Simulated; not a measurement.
# C4H6O2S: results and run times by method

C4H6O2S (SMILES O=COC1CC1S) has 13 atoms, and is taken here as neutral and with spin multiplicity 1. A run at the r²SCAN-D4/def2-SVP level (132 basis functions) needed 1.8 s, on 4 threads of an Arm Neoverse V1. Every run below took under ten seconds.

Neighbour distances include: C–S 1.80 Å, C–O 1.19 to 1.41 Å, C–C 1.50 Å, S–H 1.33 Å. Single points, computed with an electronic-structure code. Each run used 4 threads of an Arm Neoverse V1.
- r²SCAN-D4 (def2-SVP, 132 functions; no search from other starts): 1.8 s; energy −704.09187 hartree
- HF (STO-3G, 45 functions): 0.18 s; energy −693.91176 hartree

No ratio is drawn from the two times, since the runs differ in settings.

The r²SCAN-D4/def2-SVP run was launched with `dft run input.yaml --threads 4 --pin off --max-ram 7830MiB --events-out events.jsonl --progress --plain --runs-dir runs`.

Times are wall-clock times, each measured once on a host shared with other jobs, which makes it rough. The times of the program are those of a development build of December 2026. Unless noted, its times include a search for a lower state from other starts. Results belong to these settings; their convergence is not shown here.
